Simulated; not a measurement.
# C2H6InN at 11 levels of theory: results, times and hardware

C2H6InN has 10 atoms, and is taken here as neutral and with spin multiplicity 1. A run at the CCSD(T)/def2-TZVPP level (227 basis functions) finished in 5.1 min, on 4 threads of an Arm Neoverse V2, building on an earlier run. Every run below took under ten minutes.

Neighbour distances: In–C 2.40 Å, C–N 1.17 to 1.41 Å, In–H 1.74 Å, C–H 1.10 Å. Single points, computed with an electronic-structure code. Settings: no search from other starts. Hardware for each run: 4 threads of an Arm Neoverse V2.

| Method | Basis | Energy (hartree) | Correlation energy (hartree) | HOMO–LUMO gap (eV) | Wall time | Notes |
| --- | --- | --- | --- | --- | --- | --- |
| LDA | def2-TZVP (179 functions) | −323.15058 | – | 4.11 | 0.85 s | core potential; started from an earlier run |
| PBE-D4 | def2-TZVP (179 functions) | −324.50784 | – | 4.21 | 1.4 s | core potential; started from an earlier run |
| r²SCAN-D4 | def2-TZVP (179 functions) | −324.66965 | – | 4.71 | 2.8 s | core potential; started from an earlier run |
| HF | STO-3G (48 functions) | −5814.85287 | – | 14.81 | 0.25 s |  |
| BHLYP-D4 | def2-TZVP (179 functions) | −324.52539 | – | 8.66 | 1.9 s | core potential; started from an earlier run |
| ωB97M-V | def2-TZVP (179 functions) | −324.56386 | – | 10.71 | 6.0 s | core potential; started from an earlier run |
| ωB97X-V | def2-TZVP (179 functions) | −324.62094 | – | 11.02 | 5.5 s | core potential; started from an earlier run |
| PBE-QIDH | def2-TZVP (179 functions) | −324.28163 | – | – | 3.3 s | 7 frozen orbitals; core potential; started from an earlier run |
| MP2 | def2-TZVP (179 functions) | −323.67525 | −0.80113 | – | 1.6 s | 7 frozen orbitals; core potential; started from an earlier run |
| RPA@PBE | def2-TZVP (179 functions) | −324.08987 | −1.27215 | – | 3.3 s | 7 frozen orbitals; core potential; started from an earlier run |
| CCSD(T) | def2-TZVPP (227 functions) | −323.75794 | −0.88242 | – | 5.1 min | 7 frozen orbitals; core potential; started from an earlier run |

No ratio to PBE-D4/def2-TZVP is drawn for the higher levels, because of different settings or a start from an earlier run.

The CCSD(T)/def2-TZVPP run was launched with `dft run in.yaml --threads 4 --pin off --events-out ev --progress --plain --max-ram 3916MiB`.

Each time is the wall time of a single run on a host shared with other jobs, which makes it rough. The times of the program are those of a development build of December 2026. The results hold for the settings shown, and need not be converged.
